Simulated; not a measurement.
# CH4Cl2SiTe at 2 levels of theory: results, times and hardware

CH4Cl2SiTe (SMILES ClC[Te][SiH2]Cl) has 9 atoms, and is taken here as neutral and with spin multiplicity 1. A run at the r²SCAN-D4/def2-SVP level (114 basis functions) needed 2.5 s, on 2 threads of an Intel Xeon Platinum 8259CL (Cascade Lake). Every run below took under ten seconds.

Neighbour distances include: Si–Te 2.51 Å, C–Te 2.17 Å, Si–Cl 2.02 Å, C–Cl 1.77 Å. Single points, computed with an electronic-structure code. Each one ran with 2 threads of an Intel Xeon Platinum 8259CL (Cascade Lake).

| Method | Basis | Energy (hartree) | Wall time | Notes |
| --- | --- | --- | --- | --- |
| r²SCAN-D4 | def2-SVP (114 functions) | −1518.06199 | 2.5 s | no search from other starts; core potential |
| HF | STO-3G (63 functions) | −7781.71423 | 0.87 s |  |

No cost ratio is given, since the runs differ in settings.

The r²SCAN-D4/def2-SVP run was launched with `dft run input.yaml --threads 2 --pin off --max-ram 4350MiB --events-out events.jsonl --progress --plain --runs-dir runs`.

Each time is the wall time of a single run on a host shared with other jobs, which makes it rough. The times of the program are those of a development build of December 2026. Unless noted, its times include a search for a lower state from other starts. Results belong to these settings; their convergence is not shown here.
